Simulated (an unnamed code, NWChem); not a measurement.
# Timings for CH5SeSi: B3LYP and more

CH5SeSi (SMILES C[Se][SiH2-]) has 8 atoms, and is taken here with a charge of −1 and with spin multiplicity 1. A run at the B3LYP/6-31G* level (79 basis functions) took 42 s in NWChem, on 1 thread of an Intel Xeon Platinum 8488C (Sapphire Rapids).

Neighbour distances: Si–Se 2.39 Å, C–Se 1.95 Å, Si–H 1.48 to 1.49 Å, C–H 1.09 Å. Single points with forces, computed with NWChem 7.3.0. Hardware for each run: 1 thread of an Intel Xeon Platinum 8488C (Sapphire Rapids).

| Method | Basis | Energy (hartree) | HOMO–LUMO gap (eV) | Wall time | Notes |
| --- | --- | --- | --- | --- | --- |
| HF | 3-21G (54 functions) | −2716.42989 | – | 5.4 s |  |
| B3LYP | 6-31G* (79 functions) | −2731.92782 | 4.73 | 42 s | Cartesian functions |

No ratio is drawn from the two times, since the runs differ in settings. The highest filled level lies above zero in at least one run, where the extra charge is then held only by the finite basis.

Another geometry was used too. Neighbour distances: Si–Se 2.42 Å, C–Se 2.00 Å, Si–H 1.47 to 1.51 Å, C–H 0.93 to 1.15 Å. The geometry need not be a minimum. Single point with forces, computed with the unnamed code. Settings: cc-pVTZ-DK (177 functions); unrestricted; SVWN5. Result: energy −2755.98581 hartree.

The B3LYP/6-31G* run was launched with `python run.py`.

Each time is the wall time of a single run on a shared host, where other jobs can slow it. The unnamed code was a development build of December 2026. Results belong to these settings; their convergence is not shown here.
